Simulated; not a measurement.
# C2H4BrCu at 2 levels of theory: results, times and hardware

C2H4BrCu has 8 atoms, and is taken here as neutral and with spin multiplicity 1. A run at the r²SCAN-D4/def2-SVP level (111 basis functions) needed 4.2 s, on 2 threads of an AMD EPYC (Zen 3).

Neighbour distances include: Cu–C 1.98 to 2.22 Å, C–C 1.22 Å, Br–H 1.41 Å, Cu–H 1.48 Å. No bond of normal length joins C2H3Cu and HBr, which come within 2.17 Å. Single points, run with an electronic-structure code. Each run used 2 threads of an AMD EPYC (Zen 3).

| Method | Basis | Energy (hartree) | Wall time | Notes |
| --- | --- | --- | --- | --- |
| r²SCAN-D4 | def2-SVP (111 functions) | −4292.52649 | 4.2 s | no search from other starts |
| HF | STO-3G (50 functions) | −4241.93611 | 7.8 s |  |

No cost ratio is given, since the runs differ in settings.

The r²SCAN-D4/def2-SVP run was launched with `dft run input.yaml --threads 2 --pin off --max-ram 4350MiB --events-out events.jsonl --progress --plain --runs-dir runs`.

Times are wall-clock times, each measured once on a shared host, where other jobs can slow it. The times of the program are those of a development build of December 2026. Unless noted, its times include a search for a lower state from other starts. The results hold for the settings shown, and need not be converged.
